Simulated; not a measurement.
# Timings for Ge2H3Br: HF and r²SCAN

Ge2H3Br has 6 atoms, and is taken here as neutral and with spin multiplicity 1. A run at the r²SCAN-D4/def2-SVP level (111 basis functions) took 2.7 s, on 2 threads of an Intel Xeon Platinum 8259CL (Cascade Lake). Every run below took under ten seconds.

Neighbour distances: Ge–Br 2.33 Å, Ge–Ge 2.55 Å, Ge–H 1.56 to 1.57 Å. No bond of normal length joins Ge2H2Br and H, which come within 1.95 Å. Single points, computed with an electronic-structure code. Each run used 2 threads of an Intel Xeon Platinum 8259CL (Cascade Lake).

| Method | Basis | Energy (hartree) | HOMO–LUMO gap (eV) | Wall time | Notes |
| --- | --- | --- | --- | --- | --- |
| r²SCAN-D4 | def2-SVP (111 functions) | −6729.11106 | 2.86 | 2.7 s | no search from other starts |
| HF | STO-3G (57 functions) | −6649.85268 | – | 0.64 s |  |

No cost ratio is given, since the runs differ in settings.

The r²SCAN-D4/def2-SVP run was launched with `dft run input.yaml --threads 2 --pin off --max-ram 4350MiB --events-out events.jsonl --progress --plain --runs-dir runs`.

Each time is the wall time of a single run on a host shared with other jobs, which makes it rough. The times of the program are those of a development build of December 2026. Unless noted, its times include a search for a lower state from other starts. The results hold for the settings shown, and need not be converged.
